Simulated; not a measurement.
Timings for C5H6BrNSi: r²SCAN, CCSD(T) and more

C5H6BrNSi (SMILES [SiH3]c1cccnc1Br) has 14 atoms, and is taken here as neutral and with spin multiplicity 1. A run at the CCSD(T)/def2-SVP level (164 basis functions) finished in 5.0 min, on 2 threads of an AMD EPYC (Zen 3). Every run below took under ten minutes.

Neighbour distances include: C–Br 1.90 Å, Si–C 1.89 Å, C–N 1.31 to 1.33 Å, C–C 1.39 to 1.41 Å. Single points, run with an electronic-structure code. Each run used 2 threads of an AMD EPYC (Zen 3).

Method   Basis                       Energy (hartree)  Correlation energy (hartree)  Wall time  Notes
MP2      def2-TZVPP (360 functions)  −3110.10142       −1.38171                      72 s       20 frozen orbitals
CCSD(T)  def2-SVP (164 functions)    −3109.25768       −1.22877                      5.0 min    20 frozen orbitals

No ratio is drawn from the two times, since the runs differ in settings.

Another geometry was used too. Neighbour distances include: C–Br 1.90 Å, Si–C 1.89 Å, C–N 1.31 to 1.32 Å, C–C 1.39 Å. Single point, run with an electronic-structure code. Settings: def2-SVP (164 functions); no search from other starts. r²SCAN-D4 took 11 s on 2 threads of an AMD EPYC (Zen 3). Result: energy −3111.77371 hartree, HOMO–LUMO gap 4.56 eV.

The CCSD(T)/def2-SVP run was launched with:
    dft run input.yaml --threads 2 --pin off --max-ram 5220MiB --events-out events.jsonl --progress --plain --runs-dir runs

Each time is the wall time of a single run on a host shared with other jobs, which makes it rough. The times of the program are those of a development build of December 2026. Unless noted, its times include a search for a lower state from other starts. Results belong to these settings; their convergence is not shown here.
